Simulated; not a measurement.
The cost of calculations on CGaO

CGaO has 3 atoms, and is taken here with a charge of +1 and with spin multiplicity 5, which need not be its ground state. A run at the CCSDT(Q)/cc-pVDZ level (55 basis functions) finished in 48 s, on 1 thread of an Arm Neoverse V2. Every run below took under five minutes.

Neighbour distances: Ga–C 1.84 Å, C–O 1.16 Å. Single points, computed with an electronic-structure code.

Method    Basis                       Energy (hartree)  Correlation energy (hartree)  Wall time  Hardware                                            Notes
PBE       cc-pVDZ (55 functions)      −2037.12346       –                             5.5 s      1 thread, Arm Neoverse V2                           unrestricted
revPBE    cc-pVDZ (55 functions)      −2037.37502       –                             5.0 s      1 thread, Arm Neoverse V2                           unrestricted
r²SCAN    cc-pVDZ (55 functions)      −2037.47982       –                             8.5 s      1 thread, Arm Neoverse V2                           unrestricted
HF        cc-pVDZ (55 functions)      −2035.45159       –                             2.2 s      1 thread, Arm Neoverse V2                           unrestricted
B3LYP     cc-pVDZ (55 functions)      −2037.58668       –                             3.8 s      1 thread, Arm Neoverse V2                           unrestricted
PBE0      cc-pVDZ (55 functions)      −2037.16976       –                             3.9 s      1 thread, Arm Neoverse V2                           unrestricted
ωB97M-V   cc-pVDZ (55 functions)      −2037.40476       –                             16 s       1 thread, Arm Neoverse V2                           unrestricted
B2PLYP    cc-pVDZ (55 functions)      −2037.02833       –                             7.0 s      1 thread, Arm Neoverse V2                           16 frozen orbitals; unrestricted
MP2       6-31G (47 functions)        −2035.24120       −0.15097                      3.0 s      1 thread, Arm Neoverse V2                           16 frozen orbitals; restricted open-shell; also forces
RPA@PBE   cc-pVDZ (55 functions)      −2035.84756       −0.43287                      6.5 s      1 thread, Arm Neoverse V2                           16 frozen orbitals; unrestricted
CCSD(T)   cc-pVDZ (55 functions)      −2035.72514       −0.27355                      17 s       1 thread, Arm Neoverse V2                           16 frozen orbitals; unrestricted
CCSD(T)   def2-TZVPP (110 functions)  −2035.86690       −0.35349                      41 s       1 × NVIDIA H100 + 2 threads, AMD EPYC 7R13 (Zen 3)  16 frozen orbitals; restricted open-shell
CCSDT(Q)  cc-pVDZ (55 functions)      −2035.72734       −0.27574                      48 s       1 thread, Arm Neoverse V2                           16 frozen orbitals; unrestricted
CCSDTQ    STO-3G (28 functions)       −2012.13226       −0.16725                      1.9 min    1 thread, Arm Neoverse V2                           16 frozen orbitals; restricted open-shell; also forces

No ratio to PBE/cc-pVDZ is drawn for the higher levels, because of different hardware or settings or searches for a lower state. CCSDT(Q)/cc-pVDZ lies 2.20 millihartree below CCSD(T)/cc-pVDZ.

The CCSDT(Q)/cc-pVDZ run was launched with:
    dft run in.yaml --threads 1 --pin off --events-out ev --progress --plain --max-ram 2393MiB

Times are wall-clock times, each measured once on a shared host, where other jobs can slow it. Other jobs may have used the GPU too. The program was a development build of December 2026, and later builds may differ in speed. Unless noted, its times include a search for a lower state from other starts. Results belong to these settings; their convergence is not shown here.
